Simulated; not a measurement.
What PBE and r²SCAN cost for MgV3

The system is a crystal of composition MgV3. A run at the r²SCAN level (4 atoms, 12×12×12 k mesh) needed 20 s, on 1 thread of an Arm Neoverse V1. Every run below took under a minute.

Cell: 4 atoms, space group Pm-3m, edges of 3.903 Å, angles of 90°, 14.86 Å³ per atom. Single points with forces and stress, run with an electronic-structure code. Settings: a 12×12×12 k mesh; no spin polarisation. Each one ran with 1 thread of an Arm Neoverse V1.

Method  Basis        Gap (eV)  Pressure (GPa)  Wall time
PBE     PAW, 420 eV  none      −0.3            7.9 s
r²SCAN  PAW, 500 eV  none      −2.1            20 s

No ratio is drawn from the two times, since the runs differ in settings.

The r²SCAN run was launched with:
    dft run input.yaml --threads 1 --pin off --max-ram 2560MiB --backend cpu --events-out ev --progress --plain --runs-dir out

Times are wall-clock times, each measured once on a shared host, where other jobs can slow it. The program was a development build of December 2026, and later builds may differ in speed. Results belong to these settings; their convergence is not shown here.
